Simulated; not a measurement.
# CH3ClSi2 at 2 levels of theory: results, times and hardware

CH3ClSi2 has 7 atoms, and is taken here as neutral and with spin multiplicity 1. A run at the r²SCAN-D4/def2-SVP level (83 basis functions) finished in 1.4 s, on 2 threads of an Arm Neoverse V2.

Neighbour distances: Si–Si 2.22 Å, C–Cl 1.62 Å, Si–H 1.48 to 1.50 Å. No bond of normal length joins CCl and Si2H3, which come within 2.80 Å. Single points, run with an electronic-structure code. Hardware for each run: 2 threads of an Arm Neoverse V2.

| Method | Basis | Energy (hartree) | Wall time | Notes |
| --- | --- | --- | --- | --- |
| r²SCAN-D4 | def2-SVP (83 functions) | −1078.32773 | 1.4 s | no search from other starts |
| HF | STO-3G (35 functions) | −1064.47609 | 0.24 s |  |

No cost ratio is given, since the runs differ in settings.

The r²SCAN-D4/def2-SVP run was launched with `dft run input.yaml --threads 2 --pin off --max-ram 4350MiB --events-out events.jsonl --progress --plain --runs-dir runs`.

Times are wall-clock times, each measured once on a shared host, where other jobs can slow it. The times of the program are those of a development build of December 2026. Unless noted, its times include a search for a lower state from other starts. Results belong to these settings; their convergence is not shown here.
